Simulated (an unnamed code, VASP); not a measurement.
# Ti3Sn9O24: PBEsol and HSE06

The system is an interface cell of composition Ti3Sn9O24. A run at the HSE06 level (36 atoms, 4×4×1 k mesh) finished in 26 s in the unnamed code, on one NVIDIA GB300 GPU and 8 threads of an Arm Neoverse V2.

Cell: 36 atoms, edges of 4.591, 4.591 and 19.332 Å, angles of 90°. Single point with forces, populations and analysis of states, computed with the unnamed code. Settings: plane waves to 420 eV with PAW; a 4×4×1 k mesh; no spin polarisation. HSE06 took 26 s on one NVIDIA GB300 GPU and 8 threads of an Arm Neoverse V2. Result: gap 3.14 eV, largest force 0.164 eV/Å.

The cell is the same as above. Single point with forces, stress and fields on a grid, computed with VASP 6.6.1. Settings: plane waves to 520 eV with PAW (O, Sn_d, Ti_sv); a 5×5×1 k mesh; no spin polarisation. PBEsol result: gap 1.43 eV, largest force 0.030 eV/Å.

The HSE06 run was launched with `dft run in.yaml --threads 8 --pin off --max-ram 118750MiB --runs-dir r --events-out ev --progress --plain --backend cuda --devices 0,`.

Each time is the wall time of a single run on a shared host, where other jobs can slow it. Other jobs may have used the GPU too. The times of the unnamed code are those of a development build of December 2026. Gaps lie between the cell's highest filled and lowest empty level on the k mesh. The results hold for the settings shown, and need not be converged.
